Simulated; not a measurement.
# Al2N2H6F2 at 2 levels of theory: results, times and hardware

Al2N2H6F2 has 12 atoms, and is taken here as neutral and with spin multiplicity 1. A run at the r²SCAN-D4/def2-SVP level (122 basis functions) took 2.9 s, on 2 threads of an Arm Neoverse V1. Every run below took under ten seconds.

Neighbour distances include: Al–Al 2.69 Å, Al–F 1.65 Å, Al–N 1.77 to 1.96 Å, Al–H 1.52 to 1.62 Å. Single points, run with an electronic-structure code. Each one ran with 2 threads of an Arm Neoverse V1.

| Method | Basis | Energy (hartree) | HOMO–LUMO gap (eV) | Wall time | Notes |
| --- | --- | --- | --- | --- | --- |
| r²SCAN-D4 | def2-SVP (122 functions) | −797.33778 | 5.91 | 2.9 s | no search from other starts |
| HF | STO-3G (44 functions) | −785.28419 | – | 0.22 s |  |

No cost ratio is given, since the runs differ in settings.

The r²SCAN-D4/def2-SVP run was launched with `dft run input.yaml --threads 2 --pin off --max-ram 5220MiB --events-out events.jsonl --progress --plain --runs-dir runs`.

Each time is the wall time of a single run on a shared host, where other jobs can slow it. The times of the program are those of a development build of December 2026. Unless noted, its times include a search for a lower state from other starts. Results belong to these settings; their convergence is not shown here.
